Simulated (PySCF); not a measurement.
# Timings for C5H5NS2: BP86 and PBE0

C5H5NS2 (SMILES C=Cc1cnsc1S) has 13 atoms, and is taken here as neutral and with spin multiplicity 1. An NMR calculation at the PBE0/pcSseg-1 level (175 basis functions) finished in 59 s in PySCF, on 1 thread of an Intel Xeon at 2.5 GHz. Every run below took under five minutes.

Neighbour distances include: N–S 1.63 Å, C–S 1.73 to 1.75 Å, C–N 1.30 Å, C–C 1.33 to 1.45 Å. NMR calculation, run with PySCF 2.14.0 (with in-house routines). Settings: pcSseg-1 (175 functions); density fitting. PBE0 took 59 s on 1 thread of an Intel Xeon at 2.5 GHz. Result: mean C shielding 45.2 ppm, mean H shielding 25.43 ppm, HOMO–LUMO gap 5.34 eV.

Another geometry was used too. Neighbour distances include: N–S 1.68 Å, C–S 1.72 to 1.73 Å, C–N 1.30 Å, C–C 1.33 to 1.45 Å. Single point, run with PySCF 2.14.0 (with in-house routines). Settings: def2-SVP (145 functions); density fitting; continuum solvent, acetone. BP86 took 20 s on 1 thread of an Intel Xeon at 2.5 GHz. Result: energy −1044.29439 hartree, HOMO–LUMO gap 3.53 eV, dipole 2.38 D.

Times are wall-clock times, each measured once on a host shared with other jobs, which makes it rough. The results hold for the settings shown, and need not be converged.
